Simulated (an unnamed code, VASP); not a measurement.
# LuNiC2: results and run times by method

The system is a crystal of composition LuNiC2. A run at the PBE0 level (4 atoms, 4×4×4 k mesh) finished in 53 min in VASP, with 4 MPI ranks on an Intel Xeon Platinum 8488C (Sapphire Rapids).

Cell: 4 atoms, space group Amm2, edges of 3.448, 3.703 and 3.703 Å, angles of 74°, 90° and 90°, 11.36 Å³ per atom. Single points with forces and stress, run with VASP 6.6.1.

| Method | Basis | k mesh | Gap (eV) | Pressure (GPa) | Largest force (eV/Å) | Wall time | Hardware | Notes |
| --- | --- | --- | --- | --- | --- | --- | --- | --- |
| PBE | PAW (C, Lu, Ni), 520 eV | 10×9×9 | none | 4.9 | 0.096 | 2.3 min | 1 MPI rank, Intel Xeon 6975P-C (Granite Rapids) | no spin polarisation; also field gradients |
| PBEsol | PAW (C, Lu, Ni), 600 eV | 20×20×20 | none | −1.8 | 0.200 | 23 min | 1 MPI rank, AMD EPYC (Zen 5) | no spin polarisation |
| r²SCAN | PAW (C, Lu, Ni), 660 eV | 8×8×8 | none | 1.7 | 0.048 | 6.6 min | 1 MPI rank, Intel Xeon | no spin polarisation |
| PBE0 | PAW (C, Lu, Ni), 520 eV | 4×4×4 | none | 1.4 | 0.437 | 53 min | 4 MPI ranks, Intel Xeon Platinum 8488C (Sapphire Rapids) | spin-polarised; also populations |

No ratio to PBE is drawn for r²SCAN or PBE0, since the runs differ in hardware and settings. The times of r²SCAN and PBE0 include a first step with PBE, which took 1.9 min and 29 s. A busy host probably lengthened the run of PBE0.

The starting cell is the same as above. Relaxations of cell and atoms, run with the unnamed code. Further output: fields on a grid. Settings: a 12×12×12 k mesh; no spin polarisation.

| Method | Basis | Relaxed volume (Å³/atom) | Gap (eV) |
| --- | --- | --- | --- |
| PBE | PAW, 420 eV | 11.62 | none |
| r²SCAN | PAW, 500 eV | 11.41 | none |

Each step of the PBE0 run was launched with `mpirun -np 4 vasp_std > vasp.out`.

Each time is the wall time of a single run on a shared host, where other jobs can slow it. The unnamed code was a development build of December 2026. The 4×4×4 mesh is coarse, and a denser one would cost more. The results hold for the settings shown, and need not be converged.
